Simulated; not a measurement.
# What HF and r²SCAN cost for C5H11ClO

C5H11ClO (SMILES CC(C)OCCCl) has 18 atoms, and is taken here as neutral and with spin multiplicity 1. A run at the r²SCAN-D4/def2-SVP level (157 basis functions) needed 2.2 s, on 4 threads of an Arm Neoverse V1. Every run below took under ten seconds.

Neighbour distances: C–Cl 1.77 Å, C–O 1.40 to 1.42 Å, C–C 1.52 to 1.53 Å, C–H 1.09 to 1.10 Å. Single points, computed with an electronic-structure code. Each run used 4 threads of an Arm Neoverse V1.
- r²SCAN-D4 (def2-SVP, 157 functions; no search from other starts): 2.2 s; energy −732.03364 hartree
- HF (STO-3G, 50 functions): 0.22 s; energy −721.87692 hartree

No ratio is drawn from the two times, since the runs differ in settings.

The r²SCAN-D4/def2-SVP run was launched with `dft run input.yaml --threads 4 --pin off --max-ram 7830MiB --events-out events.jsonl --progress --plain --runs-dir runs`.

Times are wall-clock times, each measured once on a host shared with other jobs, which makes it rough. The program was a development build of December 2026, and later builds may differ in speed. Unless noted, its times include a search for a lower state from other starts. The results hold for the settings shown, and need not be converged.
